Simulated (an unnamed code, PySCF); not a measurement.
# C4H5Se at 5 levels of theory: results, times and hardware

C4H5Se (SMILES CC#CC[Se-]) has 10 atoms, and is taken here with a charge of −1 and with spin multiplicity 1. A run at the CCSD(T)/def2-SVPD level (161 basis functions) took 46 s in the unnamed code, on 4 threads of an Arm Neoverse V1.

Neighbour distances: C–Se 1.98 Å, C–C 1.20 to 1.45 Å, C–H 1.09 Å. TDDFT calculations with polarisability, computed with PySCF 2.14.0 (with in-house routines). Settings: density fitting. Each one ran with 1 thread of an Arm Neoverse V2.
- BLYP (def2-SVP, 113 functions; 3 singlets and 5 triplets; continuum solvent, methanol): lowest singlet excitation 3.88 eV, HOMO–LUMO gap 3.67 eV
- PBE0 (def2-SVPD, 161 functions; 6 singlets and 2 triplets): lowest singlet excitation 3.09 eV, HOMO–LUMO gap 3.74 eV

Another geometry was used too. Neighbour distances: C–Se 2.02 Å, C–C 1.22 to 1.46 Å, C–H 1.10 Å. Single points, computed with the unnamed code. Each one ran with 4 threads of an Arm Neoverse V1.
- MP2 (def2-TZVPPD, 290 functions; 13 frozen orbitals): 12 s; energy −2555.17708 hartree, correlation energy −0.93004 hartree
- CCSD(T) (def2-SVPD, 161 functions; 13 frozen orbitals): 46 s; energy −2554.65898 hartree, correlation energy −0.87230 hartree

No ratio is drawn from the two times, since the runs differ in settings.

Neighbour distances: C–Se 1.98 Å, C–C 1.20 to 1.45 Å, C–H 1.09 Å. Single point, run with the unnamed code. Settings: def2-SVPD (161 functions); no search from other starts. r²SCAN-D4 took 3.0 s on 4 threads of an Arm Neoverse V1. Result: energy −2556.46213 hartree.

The CCSD(T)/def2-SVPD run was launched with `dft run input.yaml --threads 4 --pin off --max-ram 7830MiB --events-out events.jsonl --progress --plain --runs-dir runs`.

Times are wall-clock times, each measured once on a host shared with other jobs, which makes it rough. The unnamed code was a development build of December 2026, and later builds may differ in speed. Unless noted, its times include a search for a lower state from other starts. The results hold for the settings shown, and need not be converged.
